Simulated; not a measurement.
# Timings for GeSiNH: PBE, CCSD(T) and more

GeSiNH has 4 atoms, and is taken here with a charge of +1 and with spin multiplicity 2. A run at the CCSD(T)/cc-pVDZ level (64 basis functions) took 1.7 min, on 1 thread of an Intel Xeon Platinum 8259CL (Cascade Lake). Every run below took under five minutes.

Neighbour distances: Ge–Si 2.26 Å, Ge–N 1.70 Å, N–H 1.02 Å. Single points, computed with an electronic-structure code. Settings: cc-pVDZ (64 functions). Hardware for each run: 1 thread of an Intel Xeon Platinum 8259CL (Cascade Lake).

| Method | Energy (hartree) | Correlation energy (hartree) | Wall time | Notes |
| --- | --- | --- | --- | --- |
| PBE | −2420.90026 | – | 9.0 s | unrestricted |
| r²SCAN | −2421.34236 | – | 24 s | unrestricted |
| HF | −2418.93142 | – | 26 s | unrestricted |
| PBE0 | −2420.96237 | – | 14 s | unrestricted |
| MRCISD+Q(9,9) | −2419.26335 | – | 59 s | frozen core; restricted open-shell |
| CCSD(T) | −2419.26113 | −0.32971 | 1.7 min | 20 frozen orbitals; unrestricted |

No ratio to PBE is drawn for the higher levels, because of different settings or searches for a lower state. ⟨S²⟩ of the unrestricted determinant reaches 1.56, against 0.75 for a pure spin state. The T1 diagnostic reaches 0.088, so coupled cluster is less dependable here than usual.

The CCSD(T) run was launched with `dft run in.yaml --threads 1 --pin off --events-out ev --progress --plain --max-ram 2393MiB`.

Times are wall-clock times, each measured once on a shared host, where other jobs can slow it. The program was a development build of December 2026, and later builds may differ in speed. Unless noted, its times include a search for a lower state from other starts. Results belong to these settings; their convergence is not shown here.
